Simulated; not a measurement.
How long does CCSD(T) take for C3H7GeN?

C3H7GeN (SMILES C=[C]1[CH2][GeH]1[NH2]) has 12 atoms, and is taken here as neutral and with spin multiplicity 1. A run at the CCSD(T)/def2-TZVPP level (270 basis functions) needed 5.8 min, on 4 threads of an Arm Neoverse V1. Every run below took under ten minutes.

Neighbour distances include: Ge–N 1.83 Å, Ge–C 1.90 to 1.97 Å, C–C 1.32 to 1.51 Å, Ge–H 1.53 Å. Single points, computed with an electronic-structure code. Hardware for each run: 4 threads of an Arm Neoverse V1.

Method     Basis                       Energy (hartree)  Correlation energy (hartree)  HOMO–LUMO gap (eV)  Dipole (D)  Wall time  Notes
PBE-D4     def2-TZVPP (270 functions)  −2249.74888       –                             3.94                1.22        3.1 s      also forces
r²SCAN-D4  def2-TZVPP (270 functions)  −2250.17155       –                             4.38                1.23        6.5 s      also forces
PBE0-D4    def2-TZVPP (270 functions)  −2249.81808       –                             6.06                –           4.0 s
ωB97M-V    def2-TZVPP (270 functions)  −2250.08279       –                             10.21               1.20        15 s       also forces
ωB97X-V    def2-TZVPP (270 functions)  −2250.03805       –                             10.50               –           10 s
B2PLYP     def2-TZVPP (270 functions)  −2249.75945       –                             –                   –           7.5 s      13 frozen orbitals
MP2        def2-QZVPP (527 functions)  −2248.80360       −1.27131                      –                   –           45 s       13 frozen orbitals
CCSD(T)    def2-TZVPP (270 functions)  −2248.51867       −1.03606                      –                   –           5.8 min    13 frozen orbitals

With matching settings and hardware, r²SCAN-D4/def2-TZVPP took about 2.1 times as long as PBE-D4/def2-TZVPP, and ωB97M-V/def2-TZVPP about 4.7 times. No ratio to PBE-D4/def2-TZVPP is drawn for the other higher levels, since the runs differ in settings.

The CCSD(T)/def2-TZVPP run was launched with:
    dft run in.yaml --threads 4 --pin off --events-out ev --progress --plain --max-ram 10444MiB

Each time is the wall time of a single run on a shared host, where other jobs can slow it. The program was a development build of December 2026, and later builds may differ in speed. Unless noted, its times include a search for a lower state from other starts. Results belong to these settings; their convergence is not shown here.
